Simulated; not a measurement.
# What r²SCAN and HSE06 cost for Cs8GaSn7I23

The system is a supercell of composition Cs8GaSn7I23 with a charge of −1 per cell. A run at the HSE06 level (39 atoms, 1×1×1 shifted k mesh) took 1.8 min, on one NVIDIA H100 GPU and 4 threads of an AMD EPYC 7R13 (Zen 3). Every run below took under ten minutes.

Cell: 39 atoms, edges of 12.314 Å, angles of 90°, 47.88 Å³ per atom. Single points with forces, populations, fields on a grid and analysis of states, computed with an electronic-structure code. Settings: a 1×1×1 shifted k mesh; spin-polarised; symmetry off.
- r²SCAN (plane waves to 500 eV with PAW): 6.8 min on 4 threads of an AMD EPYC 7R13 (Zen 3); gap 0.85 eV, largest force 0.132 eV/Å, net moment 1.00 μB
- HSE06 (plane waves to 420 eV with PAW): 1.8 min on one NVIDIA H100 GPU and 4 threads of an AMD EPYC 7R13 (Zen 3); largest force 0.091 eV/Å

No cost ratio is given, since the runs differ in hardware and settings. At one k point in this cell, the results of HSE06 may be off.

The HSE06 run was launched with `dft run in.yaml --threads 4 --pin off --max-ram 61750MiB --runs-dir r --events-out ev --progress --plain --backend cuda --devices 0, --max-vram 37GiB`.

Each time is the wall time of a single run on a host shared with other jobs, which makes it rough. Other jobs may have used the GPU too. The program was a development build of December 2026, and later builds may differ in speed. With spin, its times can include a search for a lower state. Gaps lie between the cell's highest filled and lowest empty level on the k mesh. Results belong to these settings; their convergence is not shown here.
